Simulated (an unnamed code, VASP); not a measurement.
MgAu2: PBEsol and r²SCAN

The system is a crystal of composition MgAu2. A relaxation of cell and atoms at the r²SCAN level (3 atoms, 12×12×14 k mesh) finished in 73 s in the unnamed code, on 1 thread of an Arm Neoverse V2.

Starting cell: 3 atoms, space group P6/mmm, edges of 4.657, 4.657 and 2.919 Å, angles of 90°, 90° and 120°, 18.27 Å³ per atom. Relaxation of cell and atoms, computed with the unnamed code. Settings: plane waves to 500 eV with PAW; a 12×12×14 k mesh; no spin polarisation. r²SCAN took 73 s on 1 thread of an Arm Neoverse V2. Result: relaxed volume 18.27 Å³/atom, no gap.

Starting cell: 3 atoms, space group P6/mmm, edges of 4.273, 4.273 and 3.670 Å, angles of 90°, 90° and 120°, 19.34 Å³ per atom. Relaxation of cell and atoms, run with VASP 6.6.1. Settings: plane waves to 600 eV with PAW (Au, Mg); a 6×6×6 k mesh; no spin polarisation; PBEsol. Result: relaxed volume 17.97 Å³/atom, no gap.

A busy host probably lengthened the run of PBEsol.

The r²SCAN run was launched with:
    dft run input.yaml --threads 1 --pin off --max-ram 2560MiB --backend cpu --events-out ev --progress --plain --runs-dir out

Times are wall-clock times, each measured once on a host shared with other jobs, which makes it rough. The unnamed code was a development build of December 2026, and later builds may differ in speed. Results belong to these settings; their convergence is not shown here.
